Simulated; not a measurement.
# Al6: results and run times by method

Al6 has 6 atoms, and is taken here as neutral and with spin multiplicity 1. A run at the CCSD(T)/def2-TZVPP level (252 basis functions) finished in 56 s, on 4 threads of an Arm Neoverse V2, building on an earlier run.

Neighbour distances: Al–Al 2.60 to 2.82 Å. Single points, computed with an electronic-structure code. Settings: no search from other starts. Each one ran with 4 threads of an Arm Neoverse V2.

| Method | Basis | Energy (hartree) | Correlation energy (hartree) | HOMO–LUMO gap (eV) | Dipole (D) | Wall time | Notes |
| --- | --- | --- | --- | --- | --- | --- | --- |
| BLYP-D4 | def2-TZVP (222 functions) | −1454.63904 | – | 0.78 | – | 2.9 s | started from an earlier run |
| PBE-D4 | def2-TZVP (222 functions) | −1453.82715 | – | 0.78 | 0.09 | 3.4 s | started from an earlier run; also forces |
| B97M-V | def2-TZVP (222 functions) | −1454.24536 | – | 0.98 | – | 11 s | started from an earlier run |
| r²SCAN-D4 | def2-TZVP (222 functions) | −1454.43447 | – | 0.90 | – | 7.0 s | started from an earlier run |
| HF | 6-31G (78 functions) | −1451.21294 | – | 5.20 | – | 0.50 s |  |
| B3LYP-D4 | 6-31G (78 functions) | −1454.51527 | – | 1.76 | – | 1.2 s |  |
| PBE0-D4 | def2-TZVP (222 functions) | −1453.92946 | – | 1.98 | – | 5.5 s | started from an earlier run |
| r²SCAN0-D4 | def2-TZVP (222 functions) | −1454.39385 | – | 2.02 | – | 9.0 s | started from an earlier run |
| MP2 | def2-TZVP (222 functions) | −1451.91514 | −0.50179 | – | – | 4.5 s | 30 frozen orbitals; started from an earlier run |
| RPA@PBE | def2-TZVP (222 functions) | −1452.16512 | −0.81254 | – | – | 6.0 s | 30 frozen orbitals; started from an earlier run |
| CCSD(T) | def2-TZVPP (252 functions) | −1451.96743 | −0.55389 | – | – | 56 s | 30 frozen orbitals; started from an earlier run |

No ratio to PBE-D4/def2-TZVP is drawn for the higher levels, since the runs differ in settings.

The CCSD(T)/def2-TZVPP run was launched with `dft run in.yaml --threads 4 --pin off --events-out ev --progress --plain --max-ram 4787MiB`.

Each time is the wall time of a single run on a host shared with other jobs, which makes it rough. The times of the program are those of a development build of December 2026. Results belong to these settings; their convergence is not shown here.
